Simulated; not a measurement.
# How long does CCSD(T) take for ZrAlH4O4Cl3?

ZrAlH4O4Cl3 has 13 atoms, and is taken here as neutral and with spin multiplicity 1. A run at the CCSD(T)/def2-TZVPP level needed 54 s, on one NVIDIA H100 GPU and 2 threads of an AMD EPYC 7R13 (Zen 3). Every run below took under a minute.

Neighbour distances include: Zr–Cl 2.80 Å, Zr–Al 3.41 Å, Zr–O 1.90 to 2.16 Å, Al–Cl 2.11 to 2.21 Å. Single points, computed with an electronic-structure code. Settings: def2-TZVPP; core potential.

| Method | Energy (hartree) | Dipole (D) | Wall time | Hardware | Notes |
| --- | --- | --- | --- | --- | --- |
| LDA | −1966.37637 | 6.29 | 7.4 s | 8 threads, Intel Xeon at 2.5 GHz (Skylake/Cascade Lake) | also forces |
| PBE-D4 | −1973.14236 | 6.24 | 10 s | 8 threads, Intel Xeon at 2.5 GHz (Skylake/Cascade Lake) | also forces |
| B97M-V | −1973.64283 | 6.18 | 32 s | 8 threads, Intel Xeon at 2.5 GHz (Skylake/Cascade Lake) | also forces |
| r²SCAN-D4 | −1973.91272 | 6.30 | 17 s | 8 threads, Intel Xeon at 2.5 GHz (Skylake/Cascade Lake) | also forces |
| B3LYP-D4 | −1974.24253 | 6.20 | 25 s | 8 threads, Intel Xeon at 2.5 GHz (Skylake/Cascade Lake) | also forces |
| PBE0-D4 | −1973.24593 | 6.22 | 27 s | 8 threads, Intel Xeon at 2.5 GHz (Skylake/Cascade Lake) | also forces |
| ωB97M-V | −1973.89536 | 6.16 | 42 s | 8 threads, Intel Xeon at 2.5 GHz (Skylake/Cascade Lake) | also forces |
| B2PLYP | −1973.36440 | – | 22 s | 8 threads, Intel Xeon at 2.5 GHz (Skylake/Cascade Lake) |  |
| MP2 | −1971.44960 | – | 20 s | 8 threads, Intel Xeon at 2.5 GHz (Skylake/Cascade Lake) |  |
| CCSD(T) | −1971.57508 | – | 54 s | 1 × NVIDIA H100 + 2 threads, AMD EPYC 7R13 (Zen 3) |  |

With matching settings and hardware, r²SCAN-D4 took about 1.7 times as long as PBE-D4, and ωB97M-V about 4.2 times. No ratio to PBE-D4 is drawn for B2PLYP, MP2 or CCSD(T), since the runs differ in hardware or settings.

The MP2 run was launched with `dft run input.yaml --threads 8 --pin off --max-ram 18432MiB --backend cpu --events-out ev --progress --plain --runs-dir out`.

Each time is the wall time of a single run on a shared host, where other jobs can slow it. Other jobs may have used the GPU too. The times of the program are those of a development build of December 2026. Unless noted, its times include a search for a lower state from other starts. The results hold for the settings shown, and need not be converged.
